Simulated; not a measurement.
# How long does r²SCAN take for CAlKO?

CAlKO has 4 atoms, and is taken here with a charge of +1 and with spin multiplicity 2. A run at the r²SCAN-D4/def2-SVP level (70 basis functions) took 7.8 s, on 1 thread of an Arm Neoverse V1. Every run below took under ten seconds.

Neighbour distances include: K–Al 3.91 Å, K–O 2.29 Å, K–C 2.76 Å, Al–C 1.97 Å. Single points, run with an electronic-structure code. Settings: unrestricted. Each run used 1 thread of an Arm Neoverse V1.

| Method | Basis | Energy (hartree) | Wall time | Notes |
| --- | --- | --- | --- | --- |
| r²SCAN-D4 | def2-SVP (70 functions) | −955.07621 | 7.8 s | no search from other starts |
| HF | STO-3G (32 functions) | −943.21177 | 1.1 s |  |

No ratio is drawn from the two times, since the runs differ in settings.

The r²SCAN-D4/def2-SVP run was launched with `dft run input.yaml --threads 1 --pin off --max-ram 2610MiB --events-out events.jsonl --progress --plain --runs-dir runs`.

Times are wall-clock times, each measured once on a host shared with other jobs, which makes it rough. The program was a development build of December 2026, and later builds may differ in speed. Unless noted, its times include a search for a lower state from other starts. Results belong to these settings; their convergence is not shown here.
